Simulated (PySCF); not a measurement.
C5H8F2: results and run times by method

C5H8F2 (SMILES CC(C)=C(F)CF) has 15 atoms, and is taken here as neutral and with spin multiplicity 1. An NMR calculation at the HSE06/6-31++G** level (174 basis functions) finished in 39 s in PySCF, on 1 thread of an Arm Neoverse V1.

Neighbour distances: C–F 1.36 to 1.38 Å, C–C 1.33 to 1.50 Å, C–H 1.08 to 1.10 Å. NMR calculations, computed with PySCF 2.14.0 (with in-house routines). Settings: density fitting. Each one ran with 1 thread of an Arm Neoverse V1.

Method  Basis                      Mean C shielding (ppm)  Mean H shielding (ppm)  HOMO–LUMO gap (eV)  Wall time  Notes
HSE06   6-31++G** (174 functions)  120.7                   29.12                   6.13                39 s
PBE0    pcSseg-1 (159 functions)   105.5                   28.98                   7.16                22 s       also field gradients and fields on a grid

No cost ratio is given, since the runs differ in settings.

Each time is the wall time of a single run on a host shared with other jobs, which makes it rough. The results hold for the settings shown, and need not be converged.
